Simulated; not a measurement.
# How long does r²SCAN take for LuCu3S3?

The system is a crystal of composition LuCu3S3. A run at the r²SCAN level (14 atoms, 5×5×5 k mesh) needed 2.6 min, on 1 thread of an Arm Neoverse V1. Every run below took under five minutes.

Cell: 14 atoms, space group R-3, edges of 7.325 Å, angles of 53.6°, 16.87 Å³ per atom. Single points with forces, stress, populations and field gradients, computed with an electronic-structure code. Settings: a 5×5×5 k mesh; no spin polarisation. Each one ran with 1 thread of an Arm Neoverse V1.

| Method | Basis | Gap (eV) | Pressure (GPa) | Largest force (eV/Å) | Wall time | Notes |
| --- | --- | --- | --- | --- | --- | --- |
| PBE | PAW, 420 eV | 1.25 | 2.5 | 0.128 | 88 s | also fields on a grid |
| r²SCAN | PAW, 500 eV | 1.73 | 0.5 | 0.058 | 2.6 min |  |

No ratio is drawn from the two times, since the runs differ in settings.

The r²SCAN run was launched with `dft run input.yaml --threads 1 --pin off --max-ram 2560MiB --backend cpu --events-out ev --progress --plain --runs-dir out`.

Each time is the wall time of a single run on a host shared with other jobs, which makes it rough. The times of the program are those of a development build of December 2026. Gaps are read on the k mesh, which can miss the band edges. The results hold for the settings shown, and need not be converged.
